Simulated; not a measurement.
# How long does HSE06 take for Ca2SeS?

The system is a periodic cell of composition Ca2SeS. A run at the HSE06 level (64 atoms, 1×1×1 k mesh) finished in 3.1 min, on 16 threads of an Intel Xeon Platinum 8488C (Sapphire Rapids).

Cell: 64 atoms, space group P1, edges of 11.503 Å, angles of 90°, 23.78 Å³ per atom. Single point with forces, populations and analysis of states, computed with an electronic-structure code. Settings: plane waves to 420 eV with PAW; a 1×1×1 k mesh; no spin polarisation. HSE06 took 3.1 min on 16 threads of an Intel Xeon Platinum 8488C (Sapphire Rapids). Result: gap 3.04 eV, largest force 0.034 eV/Å.

Starting cell: 64 atoms, space group P1, edges of 11.502 Å, angles of 90°, 23.77 Å³ per atom. Relaxation of the atoms and part of the cell, computed with an electronic-structure code. Further output: populations. Settings: plane waves to 420 eV with PAW; a 1×1×1 shifted k mesh; no spin polarisation; symmetry off. PBEsol took 40 s on 16 threads of an Intel Xeon Platinum 8488C (Sapphire Rapids). Result: relaxed volume 23.78 Å³/atom, gap 2.69 eV.

The HSE06 run was launched with `dft run in.yaml --threads 16 --pin off --max-ram 34200MiB --runs-dir r --events-out ev --progress --plain`.

Times are wall-clock times, each measured once on a host shared with other jobs, which makes it rough. The times of the program are those of a development build of December 2026. Gaps are read on the k mesh, which can miss the band edges. Results belong to these settings; their convergence is not shown here.
